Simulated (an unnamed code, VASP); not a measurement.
# The cost of calculations on Pt3Cu9

The system is a slab of composition Pt3Cu9. A relaxation of the atoms at the r²SCAN level (12 atoms, 9×9×1 k mesh) finished in 4.0 min in the unnamed code, on 4 threads of an Arm Neoverse V1.

Starting cell: 12 atoms, edges of 5.211, 5.211 and 18.255 Å, angles of 90°, 90° and 120°. Relaxation of the atoms, run with the unnamed code. Further output: fields on a grid. Settings: plane waves to 500 eV with PAW (an earlier set); a 9×9×1 k mesh; no spin polarisation. r²SCAN took 4.0 min on 4 threads of an Arm Neoverse V1. Result: no gap.

Another structure of this composition, at the start: 12 atoms, edges of 5.190, 5.190 and 18.238 Å, angles of 90°, 90° and 120°. Relaxation of the atoms, computed with VASP 6.6.1. Settings: plane waves to 520 eV with PAW (Cu, Pt); a 9×9×1 k mesh; no spin polarisation; PBEsol. Result: no gap.

The r²SCAN run was launched with `dft run input.yaml --threads 4 --pin off --max-ram 12288MiB --backend cpu --events-out ev --progress --plain --runs-dir out`.

Each time is the wall time of a single run on a host shared with other jobs, which makes it rough. The times of the unnamed code are those of a development build of December 2026. The results hold for the settings shown, and need not be converged.
